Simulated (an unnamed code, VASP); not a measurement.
# How long does r²SCAN take for RhBiTe?

The system is a crystal of composition RhBiTe. A relaxation of cell and atoms at the r²SCAN+rVV10 level (12 atoms, 4×4×4 k mesh) needed 64 s in the unnamed code, on 4 threads of an Intel Xeon 6975P-C (Granite Rapids).

Starting cell: 12 atoms, space group P2_13, edges of 6.504 Å, angles of 90°, 22.93 Å³ per atom. Relaxation of cell and atoms, computed with the unnamed code. Further output: fields on a grid. Settings: plane waves to 500 eV with PAW; a 4×4×4 k mesh; no spin polarisation. r²SCAN+rVV10 took 64 s on 4 threads of an Intel Xeon 6975P-C (Granite Rapids). Result: relaxed volume 23.28 Å³/atom, gap 0.38 eV.

The cell is the same as at the start above. Single point with forces and stress, run with VASP 6.6.1. Settings: plane waves to 500 eV with PAW (Bi_d, Rh_pv, Te); a 4×4×4 k mesh; no spin polarisation; PBEsol. Result: gap 0.30 eV, pressure 0.0 GPa, largest force 0.019 eV/Å.

The r²SCAN+rVV10 run was launched with `dft run input.yaml --threads 4 --pin off --max-ram 4608MiB --backend cpu --events-out ev --progress --plain --runs-dir out`.

Each time is the wall time of a single run on a host shared with other jobs, which makes it rough. The times of the unnamed code are those of a development build of December 2026. Gaps are read on the k mesh, which can miss the band edges. Results belong to these settings; their convergence is not shown here.
